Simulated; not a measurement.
# C14H24O6: results and run times by method

C14H24O6 (SMILES CCC(CC(CC(C)OC(C)=O)OC(C)=O)OC(C)=O) has 44 atoms, and is taken here as neutral and with spin multiplicity 3, which need not be its ground state. A run at the PBE0-D4/def2-TZVP level (764 basis functions) took 9.0 s, on one NVIDIA H100 GPU and 2 threads of an AMD EPYC 7R13 (Zen 3). Every run below took under a minute.

Neighbour distances: C–O 1.22 to 1.46 Å, C–C 1.51 to 1.54 Å, C–H 1.10 to 1.11 Å. Single points, computed with an electronic-structure code. Settings: def2-TZVP (764 functions); unrestricted; no search from other starts; density fitting. Each run used one NVIDIA H100 GPU and 2 threads of an AMD EPYC 7R13 (Zen 3).

| Method | Energy (hartree) | Wall time | Notes |
| --- | --- | --- | --- |
| PBE-D4 | −998.38945 | 16 s | started from an earlier run |
| PBE0-D4 | −998.44213 | 9.0 s |  |

No cost ratio is given, since the runs differ in settings.

The PBE0-D4 run was launched with `dft run in.yaml --threads 2 --pin off --events-out ev --progress --plain --max-ram 32768MiB --backend cuda --devices 0, --max-vram 18GiB`.

Times are wall-clock times, each measured once on a shared host, where other jobs can slow it. Other jobs may have used the GPU too. The program was a development build of December 2026, and later builds may differ in speed. The results hold for the settings shown, and need not be converged.
